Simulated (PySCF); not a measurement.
How long does B3LYP take for C4H12Al?

C4H12Al has 17 atoms, and is taken here with a charge of +1 and with spin multiplicity 1. An NMR calculation at the B3LYP/pcSseg-1 level (152 basis functions) finished in 22 s in PySCF, on 1 thread of an Arm Neoverse N1.

Neighbour distances: Al–C 2.04 Å, C–H 1.09 Å. NMR calculations, computed with PySCF 2.14.0 (with in-house routines). Settings: pcSseg-1 (152 functions); density fitting. Hardware for each run: 1 thread of an Arm Neoverse N1.

Method  Mean C shielding (ppm)  Mean H shielding (ppm)  HOMO–LUMO gap (eV)  Wall time  Notes
B3LYP   91.0                    27.55                   2.34                22 s
PBE0    97.8                    27.42                   2.66                27 s       also field gradients and a triplet excitation

No cost ratio is given, since the runs differ in settings.

Each time is the wall time of a single run on a host shared with other jobs, which makes it rough. Results belong to these settings; their convergence is not shown here.
